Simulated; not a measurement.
# CH7BOSn: results and run times by method

CH7BOSn has 11 atoms, and is taken here as neutral and with spin multiplicity 1. A run at the r²SCAN-D4/def2-SVP level (103 basis functions) took 4.2 s, on 2 threads of an Intel Xeon at 2.5 GHz (Skylake/Cascade Lake). Every run below took under ten seconds.

Neighbour distances include: Sn–O 2.53 Å, Sn–C 2.26 Å, B–O 1.33 Å, Sn–H 1.84 Å. Single points, run with an electronic-structure code. Each run used 2 threads of an Intel Xeon at 2.5 GHz (Skylake/Cascade Lake).

| Method | Basis | Energy (hartree) | Wall time | Notes |
| --- | --- | --- | --- | --- |
| r²SCAN-D4 | def2-SVP (103 functions) | −356.57328 | 4.2 s | no search from other starts; core potential |
| HF | STO-3G (49 functions) | −6102.97839 | 1.9 s |  |

No cost ratio is given, since the runs differ in settings.

The r²SCAN-D4/def2-SVP run was launched with `dft run input.yaml --threads 2 --pin off --max-ram 4350MiB --events-out events.jsonl --progress --plain --runs-dir runs`.

Times are wall-clock times, each measured once on a host shared with other jobs, which makes it rough. The program was a development build of December 2026, and later builds may differ in speed. Unless noted, its times include a search for a lower state from other starts. The results hold for the settings shown, and need not be converged.
